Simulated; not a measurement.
# How long does HSE06 take for Si48HO96?

The system is a supercell of composition Si48HO96. A run at the HSE06 level (145 atoms, 1×1×1 k mesh) took 6.5 min, on 8 threads of an Intel Xeon 6975P-C (Granite Rapids), building on an earlier run. Every run below took under ten minutes.

Cell: 145 atoms, edges of 11.362, 14.372 and 14.189 Å, angles of 90°, 90° and 108.4°, 15.16 Å³ per atom. Single points with forces, computed with an electronic-structure code. Settings: spin-polarised; total moment held. Each one ran with 8 threads of an Intel Xeon 6975P-C (Granite Rapids).

| Method | Basis | k mesh | Gap (eV) | Largest force (eV/Å) | Net moment (μB) | Wall time | Notes |
| --- | --- | --- | --- | --- | --- | --- | --- |
| PBE | PAW (an earlier set), 420 eV | 2×2×2 shifted | 4.39 | 0.027 | 1.00 | 3.0 min | started from an earlier run; also populations, field gradients and analysis of states |
| r²SCAN | PAW (an earlier set), 500 eV | 1×1×1 | 4.49 | 0.276 | 1.00 | 48 s |  |
| HSE06 | PAW (an earlier set), 420 eV | 1×1×1 | 5.97 | 0.328 | 1.00 | 6.5 min | started from an earlier run; also populations, field gradients and analysis of states |

No ratio to PBE is drawn for r²SCAN or HSE06, since the runs differ in settings.

The HSE06 run was launched with `dft run input.yaml --threads 8 --pin off --max-ram 19783MiB --backend cpu --events-out ev --progress --plain --runs-dir out`.

Times are wall-clock times, each measured once on a shared host, where other jobs can slow it. The times of the program are those of a development build of December 2026. With spin, its times can include a search for a lower state. Gaps lie between the cell's highest filled and lowest empty level on the k mesh. The results hold for the settings shown, and need not be converged.
